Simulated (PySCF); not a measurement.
What KT2 and PBE0 cost for C3H9FGeNP

C3H9FGeNP (SMILES [NH2][Ge]1([PH2])[CH2]C(F)[CH2]1) has 16 atoms, and is taken here as neutral and with spin multiplicity 1. An NMR calculation at the PBE0/aug-cc-pVDZ level (259 basis functions) took 49 s in PySCF, on 1 thread of an Arm Neoverse V1. Every run below took under a minute.

Neighbour distances include: Ge–P 2.35 Å, Ge–N 1.84 Å, Ge–C 2.02 to 2.04 Å, C–F 1.39 Å. NMR calculations, run with PySCF 2.14.0 (with in-house routines). Settings: density fitting. Each run used 1 thread of an Arm Neoverse V1.

Method  Basis                        Mean C shielding (ppm)  Mean H shielding (ppm)  HOMO–LUMO gap (eV)  Wall time  Notes
KT2     pcSseg-0 (101 functions)     128.8                   30.79                   4.77                9.8 s      continuum solvent, chloroform
PBE0    aug-cc-pVDZ (259 functions)  138.2                   29.71                   6.60                49 s
X3LYP   STO-3G (61 functions)        192.4                   32.46                   7.46                8.8 s      continuum solvent, benzene; also field gradients

No ratio to KT2/pcSseg-0 is drawn for PBE0/aug-cc-pVDZ or X3LYP/STO-3G, since the runs differ in settings.

Times are wall-clock times, each measured once on a host shared with other jobs, which makes it rough. The results hold for the settings shown, and need not be converged.
